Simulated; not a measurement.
# Timings for Au4H5: PBE, PBE0 and more

Au4H5 has 9 atoms, and is taken here with a charge of −1 and with spin multiplicity 3, which need not be its ground state. A run at the PBE0-D4/def2-TZVPD level (217 basis functions) took 57 s, on 4 threads of an Intel Xeon at 2.5 GHz. Every run below took under a minute.

Neighbour distances: Au–Au 2.75 to 2.78 Å, Au–H 1.60 to 1.79 Å. Single points, computed with an electronic-structure code. Settings: def2-TZVPD (217 functions); unrestricted; no search from other starts; core potential. Each one ran with 4 threads of an Intel Xeon at 2.5 GHz.

| Method | Energy (hartree) | Wall time | Notes |
| --- | --- | --- | --- |
| PBE-D4 | −546.19138 | 24 s | started from an earlier run |
| r²SCAN-D4 | −546.25859 | 58 s | started from an earlier run |
| PBE0-D4 | −545.97935 | 57 s |  |

No ratio to PBE-D4 is drawn for r²SCAN-D4 or PBE0-D4, because of different settings or a start from an earlier run. The highest filled level lies above zero in at least one run, where the extra charge is then held only by the finite basis.

The PBE0-D4 run was launched with `dft run in.yaml --threads 4 --pin off --events-out ev --progress --plain --max-ram 3916MiB`.

Each time is the wall time of a single run on a shared host, where other jobs can slow it. The times of the program are those of a development build of December 2026. The results hold for the settings shown, and need not be converged.
